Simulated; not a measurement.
# How long does r²SCAN take for FeAl2?

The system is a crystal of composition FeAl2. A relaxation of cell and atoms at the r²SCAN level (3 atoms, 20×20×20 k mesh) finished in 13 min, on 1 thread of an Arm Neoverse V2.

Starting cell: 3 atoms, space group I4/mmm, edges of 4.649 Å, angles of 141.8°, 141.8° and 55.2°, 12.74 Å³ per atom. Relaxation of cell and atoms, computed with an electronic-structure code. Further output: populations. Settings: plane waves to 500 eV with PAW; a 20×20×20 k mesh; spin-polarised. r²SCAN took 13 min on 1 thread of an Arm Neoverse V2. Result: relaxed volume 13.01 Å³/atom, no gap, net moment 1.28 μB.

Starting cell: 3 atoms, space group I4/mmm, edges of 4.504 Å, angles of 138.6°, 138.6° and 59.9°, 13.17 Å³ per atom. Relaxation of cell and atoms, run with an electronic-structure code. Settings: plane waves to 420 eV with PAW; an 8×8×8 k mesh; no spin polarisation. PBE took 15 s on 1 thread of an Arm Neoverse V2. Result: relaxed volume 12.79 Å³/atom, no gap.

The r²SCAN run was launched with `dft run input.yaml --threads 1 --pin off --max-ram 2560MiB --backend cpu --events-out ev --progress --plain --runs-dir out`.

Each time is the wall time of a single run on a host shared with other jobs, which makes it rough. The times of the program are those of a development build of December 2026. With spin, its times can include a search for a lower state. Some runs may not have reached the lowest state. The results hold for the settings shown, and need not be converged.
